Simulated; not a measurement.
# What HF and r²SCAN cost for GeSiH2O

GeSiH2O has 5 atoms, and is taken here with a charge of −1 and with spin multiplicity 2. A run at the r²SCAN-D4/def2-SVPD level (101 basis functions) took 4.5 s, on 2 threads of an Arm Neoverse V2. Every run below took under ten seconds.

Neighbour distances: Ge–Si 2.44 Å, Ge–O 2.08 Å, Si–O 1.59 Å. No bond of normal length joins GeSiO, H and H, which come within 2.19 Å. Single points, run with an electronic-structure code. Settings: unrestricted. Each one ran with 2 threads of an Arm Neoverse V2.
- r²SCAN-D4 (def2-SVPD, 101 functions; no search from other starts): 4.5 s; energy −2442.38713 hartree
- HF (STO-3G, 34 functions): 0.62 s; energy −2411.94727 hartree

No cost ratio is given, since the runs differ in settings. The highest filled level lies above zero in at least one run, where the extra charge is then held only by the finite basis. ⟨S²⟩ of the unrestricted determinant reaches 1.23, against 0.75 for a pure spin state.

The r²SCAN-D4/def2-SVPD run was launched with `dft run input.yaml --threads 2 --pin off --max-ram 4350MiB --events-out events.jsonl --progress --plain --runs-dir runs`.

Each time is the wall time of a single run on a host shared with other jobs, which makes it rough. The program was a development build of December 2026, and later builds may differ in speed. Unless noted, its times include a search for a lower state from other starts. Results belong to these settings; their convergence is not shown here.
